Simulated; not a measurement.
# What HF and r²SCAN cost for CH4KNSi

CH4KNSi (SMILES C[Si](=N)[K]) has 8 atoms, and is taken here as neutral and with spin multiplicity 1. A run at the r²SCAN-D4/def2-SVP level (90 basis functions) needed 0.72 s, on 2 threads of an AMD EPYC 9R45 (Zen 5).

Neighbour distances include: K–Si 3.07 Å, Si–N 1.63 Å, Si–C 1.91 Å, N–H 1.01 Å. Single points, run with an electronic-structure code. Each one ran with 2 threads of an AMD EPYC 9R45 (Zen 5).

| Method | Basis | Energy (hartree) | Wall time | Notes |
| --- | --- | --- | --- | --- |
| r²SCAN-D4 | def2-SVP (90 functions) | −984.29572 | 0.72 s | no search from other starts |
| HF | STO-3G (36 functions) | −972.08980 | 0.10 s |  |

No cost ratio is given, since the runs differ in settings.

The r²SCAN-D4/def2-SVP run was launched with `dft run input.yaml --threads 2 --pin off --max-ram 4350MiB --events-out events.jsonl --progress --plain --runs-dir runs`.

Times are wall-clock times, each measured once on a shared host, where other jobs can slow it. The times of the program are those of a development build of December 2026. Unless noted, its times include a search for a lower state from other starts. The results hold for the settings shown, and need not be converged.
